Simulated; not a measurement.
# C2H3CaCl at 2 levels of theory: results, times and hardware

C2H3CaCl has 7 atoms, and is taken here as neutral and with spin multiplicity 1. A run at the CCSD(T)/def2-TZVP level (153 basis functions) took 30 s, on 2 threads of an Arm Neoverse V2. Every run below took under a minute.

Neighbour distances include: Ca–Cl 2.50 Å, Ca–C 2.31 to 2.65 Å, C–C 1.34 Å, Ca–H 2.34 Å. Single points, computed with an electronic-structure code. Hardware for each run: 2 threads of an Arm Neoverse V2.
- PBE0 (def2-TZVPD, 183 functions; also forces): 5.4 s; energy −1215.46414 hartree, HOMO–LUMO gap 4.92 eV, dipole 3.85 D
- CCSD(T) (def2-TZVP, 153 functions; 12 frozen orbitals): 30 s; energy −1214.62176 hartree, correlation energy −0.78848 hartree

No cost ratio is given, since the runs differ in settings.

The CCSD(T)/def2-TZVP run was launched with `dft run input.yaml --threads 2 --pin off --max-ram 4350MiB --events-out events.jsonl --progress --plain --runs-dir runs`.

Times are wall-clock times, each measured once on a host shared with other jobs, which makes it rough. The program was a development build of December 2026, and later builds may differ in speed. Unless noted, its times include a search for a lower state from other starts. The results hold for the settings shown, and need not be converged.
